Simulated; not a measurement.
# CH2O2Se: results and run times by method

CH2O2Se (SMILES OC(O)=[Se]) has 6 atoms, and is taken here as neutral and with spin multiplicity 1. A run at the CCSD(T)/def2-TZVPP level (169 basis functions) needed 68 s, on 2 threads of an Arm Neoverse V1.

Neighbour distances: C–Se 1.80 Å, C–O 1.31 Å, O–H 0.97 Å. Single points, run with an electronic-structure code. Hardware for each run: 2 threads of an Arm Neoverse V1.

| Method | Basis | Energy (hartree) | Correlation energy (hartree) | HOMO–LUMO gap (eV) | Dipole (D) | Wall time | Notes |
| --- | --- | --- | --- | --- | --- | --- | --- |
| LDA | def2-TZVPP (169 functions) | −2586.56885 | – | 3.40 | – | 1.1 s |  |
| BLYP-D4 | def2-TZVPP (169 functions) | −2591.41298 | – | 3.39 | – | 2.0 s |  |
| B97M-V | def2-TZVPP (169 functions) | −2590.91189 | – | 3.99 | – | 8.0 s |  |
| r²SCAN-D4 | def2-TZVPP (169 functions) | −2591.29640 | – | 3.84 | 1.09 | 4.9 s | also forces |
| BHLYP-D4 | def2-TZVPP (169 functions) | −2591.28661 | – | 7.57 | – | 2.9 s |  |
| HSE06-D4 | def2-TZVPP (169 functions) | −2590.90934 | – | 4.73 | – | 2.9 s |  |
| PBE0-D4 | def2-TZVPP (169 functions) | −2590.91470 | – | 5.50 | – | 2.6 s |  |
| B2PLYP | def2-TZVPP (169 functions) | −2590.89144 | – | – | – | 4.9 s | 12 frozen orbitals |
| MP2 | def2-QZVPP (320 functions) | −2589.98896 | −1.24830 | – | – | 16 s | 12 frozen orbitals |
| RPA@PBE | def2-TZVPP (169 functions) | −2589.97855 | −1.35134 | – | – | 4.4 s | 12 frozen orbitals |
| CCSD(T) | def2-TZVPP (169 functions) | −2589.62354 | −0.93868 | – | – | 68 s | 12 frozen orbitals |

With matching settings and hardware, B2PLYP/def2-TZVPP took about 4.3 times as long as LDA/def2-TZVPP, RPA@PBE/def2-TZVPP about 3.8 times and CCSD(T)/def2-TZVPP about 59 times. No ratio to LDA/def2-TZVPP is drawn for r²SCAN-D4/def2-TZVPP or MP2/def2-QZVPP, since the runs differ in settings.

The CCSD(T)/def2-TZVPP run was launched with `dft run in.yaml --threads 2 --pin off --events-out ev --progress --plain --max-ram 4352MiB`.

Each time is the wall time of a single run on a host shared with other jobs, which makes it rough. The times of the program are those of a development build of December 2026. Unless noted, its times include a search for a lower state from other starts. Results belong to these settings; their convergence is not shown here.
